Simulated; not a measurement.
# How long does CCSD(T) take for CHFLiSi?

CHFLiSi has 5 atoms, and is taken here as neutral and with spin multiplicity 2. A run at the CCSD(T)/def2-TZVP level (119 basis functions) needed 67 s, on 1 thread of an Arm Neoverse V1.

Neighbour distances include: Si–C 1.77 Å, Li–Si 2.46 Å, C–F 1.50 Å, Li–F 1.83 Å. Single points, run with an electronic-structure code. Settings: unrestricted. Hardware for each run: 1 thread of an Arm Neoverse V1.
- r²SCAN-D4 (def2-SVP, 60 functions; no search from other starts): 4.2 s; energy −435.18587 hartree
- HF (STO-3G, 25 functions): 0.56 s; energy −428.89982 hartree

No cost ratio is given, since the runs differ in settings. ⟨S²⟩ of the unrestricted determinant reaches 1.41, against 0.75 for a pure spin state.

Another geometry was used too. Neighbour distances include: Si–C 1.77 Å, Li–Si 2.60 Å, C–F 1.53 Å, Li–F 1.74 Å. Single point, computed with an electronic-structure code. Settings: def2-TZVP (119 functions); unrestricted. CCSD(T) (7 frozen orbitals) took 67 s on 1 thread of an Arm Neoverse V1. Result: energy −434.85387 hartree, correlation energy −0.58992 hartree.

⟨S²⟩ of the unrestricted determinant reaches 1.00, against 0.75 for a pure spin state.

The CCSD(T)/def2-TZVP run was launched with `dft run input.yaml --threads 1 --pin off --max-ram 2610MiB --events-out events.jsonl --progress --plain --runs-dir runs`.

Each time is the wall time of a single run on a host shared with other jobs, which makes it rough. The program was a development build of December 2026, and later builds may differ in speed. Unless noted, its times include a search for a lower state from other starts. The results hold for the settings shown, and need not be converged.
